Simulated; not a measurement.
# What PBE and CCSD(T) cost for C2H6AlFSi

C2H6AlFSi (SMILES F[C]([AlH2])=C[SiH3]) has 11 atoms, and is taken here as neutral and with spin multiplicity 1. A run at the CCSD(T)/def2-TZVPP level (261 basis functions) finished in 2.8 min, on 4 threads of an Arm Neoverse V1. Every run below took under five minutes.

Neighbour distances include: Si–C 1.87 Å, Al–C 1.96 Å, C–F 1.36 Å, C–C 1.33 Å. Single points, computed with an electronic-structure code. Each run used 4 threads of an Arm Neoverse V1.

| Method | Basis | Energy (hartree) | Correlation energy (hartree) | HOMO–LUMO gap (eV) | Dipole (D) | Wall time | Notes |
| --- | --- | --- | --- | --- | --- | --- | --- |
| PBE-D4 | def2-TZVPP (261 functions) | −711.13885 | – | 3.80 | 1.18 | 2.8 s | also forces |
| r²SCAN-D4 | def2-TZVPP (261 functions) | −711.48300 | – | 4.23 | 1.26 | 5.5 s | also forces |
| PBE0-D4 | def2-TZVPP (261 functions) | −711.19896 | – | 5.73 | – | 3.4 s |  |
| ωB97M-V | def2-TZVPP (261 functions) | −711.52010 | – | 9.64 | 1.39 | 15 s | also forces |
| ωB97X-V | def2-TZVPP (261 functions) | −711.48565 | – | 9.96 | – | 9.5 s |  |
| B2PLYP | def2-TZVPP (261 functions) | −711.26260 | – | – | – | 7.5 s | 13 frozen orbitals |
| MP2 | def2-QZVPP (491 functions) | −710.42005 | −0.82827 | – | – | 36 s | 13 frozen orbitals |
| CCSD(T) | def2-TZVPP (261 functions) | −710.41729 | −0.84943 | – | – | 2.8 min | 13 frozen orbitals |

On like hardware and at like settings, r²SCAN-D4/def2-TZVPP took about 2.0 times as long as PBE-D4/def2-TZVPP, and ωB97M-V/def2-TZVPP about 5.2 times. No ratio to PBE-D4/def2-TZVPP is drawn for the other higher levels, since the runs differ in settings.

The CCSD(T)/def2-TZVPP run was launched with `dft run in.yaml --threads 4 --pin off --events-out ev --progress --plain --max-ram 10444MiB`.

Each time is the wall time of a single run on a shared host, where other jobs can slow it. The program was a development build of December 2026, and later builds may differ in speed. Unless noted, its times include a search for a lower state from other starts. Results belong to these settings; their convergence is not shown here.
